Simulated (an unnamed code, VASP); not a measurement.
# K2NaMnF6: results and run times by method

The system is a crystal of composition K2NaMnF6. A run at the r²SCAN level (10 atoms, 8×8×8 k mesh) needed 2.0 h in VASP, with 1 MPI rank on an AMD EPYC (Zen 5).

Starting cell: 10 atoms, space group I4/mmm, edges of 6.028 Å, angles of 121.6°, 121.6° and 87.2°, 15.09 Å³ per atom. Relaxation of cell and atoms, run with the unnamed code. Further output: populations. Settings: plane waves to 420 eV with PAW; an 8×8×8 k mesh; spin-polarised; PBE. Result: relaxed volume 15.17 Å³/atom, gap 0.65 eV, net moment 4.00 μB.

Another cell: 10 atoms, space group I4/mmm, edges of 5.841, 5.841 and 5.944 Å, angles of 60.6°, 60.6° and 90°, 14.58 Å³ per atom. Single point with forces and stress, run with VASP 6.6.1. Settings: plane waves to 660 eV with PAW (F, K_sv, Mn_pv, Na_pv); an 8×8×8 k mesh; no spin polarisation. r²SCAN took 2.0 h with 1 MPI rank on an AMD EPYC (Zen 5). Result: no gap, pressure −1.3 GPa, largest force 1.177 eV/Å.

The forces show that the atoms are well away from equilibrium. The time of r²SCAN includes a first step with PBE, which took 11 min.

Each step of the r²SCAN run was launched with `mpirun -np 1 vasp_std > vasp.out`.

Each time is the wall time of a single run on a shared host, where other jobs can slow it. The unnamed code was a development build of December 2026. Gaps are read on the k mesh, which can miss the band edges. The results hold for the settings shown, and need not be converged.
